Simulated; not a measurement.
# What PBEsol and HSE06 cost for Ta12BN20

The system is a supercell of composition Ta12BN20 with a charge of +3 per cell. A run at the HSE06 level (33 atoms, 1×1×1 shifted k mesh) finished in 31 s, on 8 threads of an Arm Neoverse V2, building on an earlier run. Every run below took under a minute.

Cell: 33 atoms, edges of 5.462, 10.924 and 10.235 Å, angles of 90°, 90° and 138.4°, 12.28 Å³ per atom. Single points with forces, computed with an electronic-structure code. Settings: a 1×1×1 shifted k mesh; no spin polarisation. Each run used 8 threads of an Arm Neoverse V2.
- PBEsol (plane waves to 550 eV with PAW (an earlier set)): 3.9 s; gap 1.93 eV, largest force 0.020 eV/Å
- r²SCAN (plane waves to 500 eV with PAW (an earlier set)): 5.1 s; gap 2.30 eV, largest force 0.296 eV/Å
- HSE06 (plane waves to 420 eV with PAW (an earlier set); started from an earlier run; also populations and analysis of states): 31 s; gap 3.11 eV, largest force 0.371 eV/Å

No ratio to PBEsol is drawn for r²SCAN or HSE06, since the runs differ in settings. At one k point in this cell, the results of HSE06 may be off.

The HSE06 run was launched with `dft run input.yaml --threads 8 --pin off --max-ram 19783MiB --backend cpu --events-out ev --progress --plain --runs-dir out`.

Times are wall-clock times, each measured once on a shared host, where other jobs can slow it. The program was a development build of December 2026, and later builds may differ in speed. Gaps lie between the cell's highest filled and lowest empty level on the k mesh. The 1×1×1 mesh is coarse, and a denser one would cost more. The results hold for the settings shown, and need not be converged.
